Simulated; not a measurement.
# How long does CCSDT(Q) take for NbO?

NbO has 2 atoms, and is taken here as neutral and with spin multiplicity 8, which need not be its ground state. A run at the CCSDT(Q)/def2-TZVPP level (87 basis functions) finished in 31 s, on one NVIDIA H100 GPU and 2 threads of an AMD EPYC 7R13 (Zen 3).

Neighbour distances: Nb–O 1.97 Å. Single points, run with an electronic-structure code. Settings: def2-TZVPP (87 functions); unrestricted; core potential.

| Method | Energy (hartree) | Correlation energy (hartree) | Dipole (D) | Wall time | Hardware | Notes |
| --- | --- | --- | --- | --- | --- | --- |
| PBE | −131.81092 | – | – | 11 s | 1 thread, AMD EPYC 7R13 (Zen 3) |  |
| r²SCAN | −131.88100 | – | 1.95 | 20 s | 1 thread, AMD EPYC 7R13 (Zen 3) | also forces |
| HF | −131.08453 | – | – | 3.4 s | 1 thread, AMD EPYC 7R13 (Zen 3) |  |
| B3LYP | −131.89086 | – | – | 4.9 s | 1 thread, AMD EPYC 7R13 (Zen 3) |  |
| PBE0 | −131.79857 | – | 1.81 | 5.5 s | 1 thread, AMD EPYC 7R13 (Zen 3) | also forces |
| ωB97M-V | −131.76562 | – | 1.98 | 22 s | 1 thread, AMD EPYC 7R13 (Zen 3) | also forces |
| PBE-QIDH | −131.62918 | – | – | 7.0 s | 1 thread, AMD EPYC 7R13 (Zen 3) | 5 frozen orbitals |
| RPA@PBE | −131.48692 | −0.42319 | – | 18 s | 1 thread, AMD EPYC 7R13 (Zen 3) | 5 frozen orbitals |
| CCSD(T) | −131.32045 | −0.23592 | – | 20 s | 1 × NVIDIA H100 + 2 threads, AMD EPYC 7R13 (Zen 3) | 5 frozen orbitals; also forces |
| CCSDT(Q) | −131.32155 | −0.23701 | – | 31 s | 1 × NVIDIA H100 + 2 threads, AMD EPYC 7R13 (Zen 3) | 5 frozen orbitals |

No ratio to PBE is drawn for the higher levels, because of different hardware or settings or searches for a lower state. CCSDT(Q) lies 1.10 millihartree below CCSD(T). A busy host probably lengthened the runs of CCSD(T) and CCSDT(Q).

The CCSDT(Q) run was launched with `dft run in.yaml --threads 2 --pin off --events-out ev --progress --plain --max-ram 24576MiB --backend cuda --devices 0, --max-vram 18GiB`.

Each time is the wall time of a single run on a shared host, where other jobs can slow it. Other jobs may have used the GPU too. The times of the program are those of a development build of December 2026. Unless noted, its times include a search for a lower state from other starts. Results belong to these settings; their convergence is not shown here.
